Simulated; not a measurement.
BSiH5Cl2: results and run times by method

BSiH5Cl2 has 9 atoms, and is taken here as neutral and with spin multiplicity 1. A run at the CCSD(T)/def2-TZVPP level (227 basis functions) took 57 s, on 4 threads of an Arm Neoverse V1. Every run below took under a minute.

Neighbour distances: B–Cl 1.74 Å, B–Si 2.02 Å, Si–H 1.49 Å, H–H 0.75 Å. No bond of normal length joins BSiH3Cl2 and H2, which come within 3.20 Å. The geometry need not be a minimum. Single points, computed with an electronic-structure code. Hardware for each run: 4 threads of an Arm Neoverse V1.

Method     Basis                       Energy (hartree)  Correlation energy (hartree)  HOMO–LUMO gap (eV)  Wall time  Notes
LDA        def2-TZVPP (227 functions)  −1233.35559       –                             –                   1.0 s
PBE-D4     def2-TZVPP (227 functions)  −1237.25701       –                             –                   1.6 s
B97M-V     def2-TZVPP (227 functions)  −1237.52953       –                             –                   8.5 s
r²SCAN-D4  def2-TZVPP (227 functions)  −1237.72403       –                             –                   3.5 s
HF         STO-3G (37 functions)       −1222.07488       –                             –                   0.10 s
B3LYP-D4   def2-TZVPP (227 functions)  −1237.90380       –                             –                   2.3 s
PBE0-D4    def2-TZVPP (227 functions)  −1237.36881       –                             6.20                2.5 s
ωB97M-V    def2-TZVPP (227 functions)  −1237.73276       –                             –                   6.5 s
PBE-QIDH   def2-TZVPP (227 functions)  −1237.10811       –                             –                   3.9 s      16 frozen orbitals
MP2        def2-QZVPP (417 functions)  −1236.33235       −0.68997                      –                   13 s       16 frozen orbitals
RPA@PBE    def2-TZVPP (227 functions)  −1236.67846       −1.12605                      –                   3.6 s      16 frozen orbitals
CCSD(T)    def2-TZVPP (227 functions)  −1236.33398       −0.72733                      –                   57 s       16 frozen orbitals

With matching settings and hardware, PBE-QIDH/def2-TZVPP took about 2.5 times as long as PBE-D4/def2-TZVPP, RPA@PBE/def2-TZVPP about 2.3 times and CCSD(T)/def2-TZVPP about 36 times. No ratio to PBE-D4/def2-TZVPP is drawn for MP2/def2-QZVPP, since the runs differ in settings.

The CCSD(T)/def2-TZVPP run was launched with:
    dft run in.yaml --threads 4 --pin off --events-out ev --progress --plain --max-ram 9574MiB

Each time is the wall time of a single run on a shared host, where other jobs can slow it. The times of the program are those of a development build of December 2026. Unless noted, its times include a search for a lower state from other starts. The results hold for the settings shown, and need not be converged.
